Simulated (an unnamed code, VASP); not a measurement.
# C: results and run times by method

The system is a periodic cell of composition C. A run at the HSE06 level (1 atom, 1×1×1 k mesh) finished in 9.0 s in the unnamed code, on 4 threads of an Arm Neoverse V2.

Cell: 1 atom, edges of 14.000, 14.400 and 14.800 Å, angles of 90°. Single points, computed with the unnamed code. Settings: a 1×1×1 k mesh; spin-polarised; symmetry off. Each run used 4 threads of an Arm Neoverse V2.

| Method | Basis | Gap (eV) | Net moment (μB) | Wall time | Notes |
| --- | --- | --- | --- | --- | --- |
| PBE | PAW (another set), 420 eV | 0.51 | 2.00 | 25 s | also fields on a grid |
| r²SCAN | PAW (another set), 500 eV | 1.56 | 2.00 | 25 min |  |
| HSE06 | PAW (another set), 420 eV | 2.80 | 2.00 | 9.0 s |  |
| PBE0 | PAW (another set), 420 eV | 3.62 | 2.00 | 8.2 s |  |

No ratio to PBE is drawn for r²SCAN, HSE06 or PBE0, since the runs differ in settings. From PBE to HSE06 the gap goes from 0.51 to 2.80 eV.

The cell is the same as above. Single points with populations, run with VASP 6.6.1. Settings: a 1×1×1 k mesh; spin-polarised; symmetry off.

| Method | Basis | Gap (eV) | Net moment (μB) | Hardware |
| --- | --- | --- | --- | --- |
| PBE | PAW (C), 520 eV | none | 2.00 | 1 MPI rank, Intel Xeon Platinum 8259CL (Cascade Lake) |
| r²SCAN | PAW (C), 580 eV | none | 2.00 | 1 MPI rank, Intel Xeon Platinum 8375C (Ice Lake) |
| HSE06 | PAW (C), 520 eV | 2.81 | 2.00 | 1 MPI rank, Intel Xeon Platinum 8259CL (Cascade Lake) |

HSE06 gives a gap of 2.81 eV where PBE gives none.

The HSE06 (unnamed code) run was launched with `dft run input.yaml --threads 4 --pin off --max-ram 10240MiB --backend cpu --events-out ev --progress --plain --runs-dir out`.

Each time is the wall time of a single run on a shared host, where other jobs can slow it. The unnamed code was a development build of December 2026, and later builds may differ in speed. With spin, its times can include a search for a lower state. Gaps lie between the cell's highest filled and lowest empty level on the k mesh. Results belong to these settings; their convergence is not shown here.
